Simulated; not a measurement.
# What PBE and MP2 cost for Ga5

Ga5 has 5 atoms, and is taken here with a charge of −1 and with spin multiplicity 3, which need not be its ground state. A run at the MP2/def2-TZVPD level (270 basis functions) finished in 78 s, on 4 threads of an Arm Neoverse N1, building on an earlier run.

Neighbour distances: Ga–Ga 2.43 to 2.73 Å. Single points, computed with an electronic-structure code. Settings: unrestricted; no search from other starts. Each run used 4 threads of an Arm Neoverse N1.

| Method | Basis | Energy (hartree) | Correlation energy (hartree) | Wall time | Notes |
| --- | --- | --- | --- | --- | --- |
| PBE-D4 | def2-TZVPD (270 functions) | −9622.95840 | – | 22 s | started from an earlier run |
| revPBE-D4 | def2-TZVPD (270 functions) | −9623.70839 | – | 22 s | started from an earlier run |
| r²SCAN-D4 | def2-TZVPD (270 functions) | −9624.33503 | – | 55 s | started from an earlier run |
| HF | 6-31G (135 functions) | −9614.63142 | – | 26 s |  |
| B3LYP-D4 | 6-31G (135 functions) | −9622.89535 | – | 15 s |  |
| PBE0-D4 | def2-TZVPD (270 functions) | −9623.12526 | – | 55 s | started from an earlier run |
| r²SCANh-D4 | def2-TZVPD (270 functions) | −9624.27688 | – | 1.9 min | started from an earlier run |
| MP2 | def2-TZVPD (270 functions) | −9617.38822 | −1.11007 | 78 s | 45 frozen orbitals; started from an earlier run |

With matching settings and hardware, B3LYP-D4/6-31G took about 0.56 times as long as HF/6-31G. A ratio under one can come from fewer iterations or a quieter host. No ratio to HF/6-31G is drawn for PBE0-D4/def2-TZVPD, r²SCANh-D4/def2-TZVPD or MP2/def2-TZVPD, since the runs differ in settings. The highest filled level lies above zero in at least one run, where the extra charge is then held only by the finite basis. ⟨S²⟩ of the unrestricted determinant reaches 2.69, against 2.00 for a pure spin state.

The MP2/def2-TZVPD run was launched with `dft run in.yaml --threads 4 --pin off --events-out ev --progress --plain --max-ram 4787MiB`.

Times are wall-clock times, each measured once on a host shared with other jobs, which makes it rough. The program was a development build of December 2026, and later builds may differ in speed. The results hold for the settings shown, and need not be converged.
